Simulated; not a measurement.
How long does r²SCAN take for Ge3P4?

The system is a crystal of composition Ge3P4. A run at the r²SCAN level (7 atoms, 8×8×8 k mesh) took 60 s, on 1 thread of an Arm Neoverse V1.

Cell: 7 atoms, space group I-42m, edges of 6.468 Å, angles of 131.9°, 131.9° and 70.4°, 21.00 Å³ per atom. Single points with forces and stress, computed with an electronic-structure code. Settings: an 8×8×8 k mesh; no spin polarisation. Each one ran with 1 thread of an Arm Neoverse V1.

Method  Basis        Gap (eV)  Pressure (GPa)  Largest force (eV/Å)  Wall time  Notes
PBE     PAW, 420 eV  none      0.0             0.003                 4.3 min    also bands on a path, DOS, Bader charges, populations and fields on a grid
r²SCAN  PAW, 500 eV  none      −2.2            0.338                 60 s

No ratio is drawn from the two times, since the runs differ in settings.

The r²SCAN run was launched with:
    dft run input.yaml --threads 1 --pin off --max-ram 2560MiB --backend cpu --events-out ev --progress --plain --runs-dir out

Each time is the wall time of a single run on a host shared with other jobs, which makes it rough. The program was a development build of December 2026, and later builds may differ in speed. The results hold for the settings shown, and need not be converged.
